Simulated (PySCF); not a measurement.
# Timings for C6H8OSSi: ωB97X-D and PBE0

C6H8OSSi (SMILES [SiH3]Oc1ccc(S)cc1) has 17 atoms, and is taken here as neutral and with spin multiplicity 1. An NMR calculation at the PBE0/pcSseg-1 level (207 basis functions) finished in 74 s in PySCF, on 1 thread of an Intel Xeon at 2.7 GHz. Every run below took under five minutes.

Neighbour distances include: Si–O 1.68 Å, C–S 1.77 Å, C–O 1.35 Å, C–C 1.39 to 1.40 Å. NMR calculations, computed with PySCF 2.14.0 (with in-house routines). Settings: pcSseg-1 (207 functions); density fitting. Hardware for each run: 1 thread of an Intel Xeon at 2.7 GHz.

| Method | Mean C shielding (ppm) | Mean H shielding (ppm) | HOMO–LUMO gap (eV) | Wall time | Notes |
| --- | --- | --- | --- | --- | --- |
| PBE0 | 50.6 | 25.23 | 5.62 | 74 s | continuum solvent, methanol |
| ωB97X-D | 49.7 | 25.64 | 9.01 | 80 s |  |

No ratio is drawn from the two times, since the runs differ in settings.

Times are wall-clock times, each measured once on a shared host, where other jobs can slow it. Results belong to these settings; their convergence is not shown here.
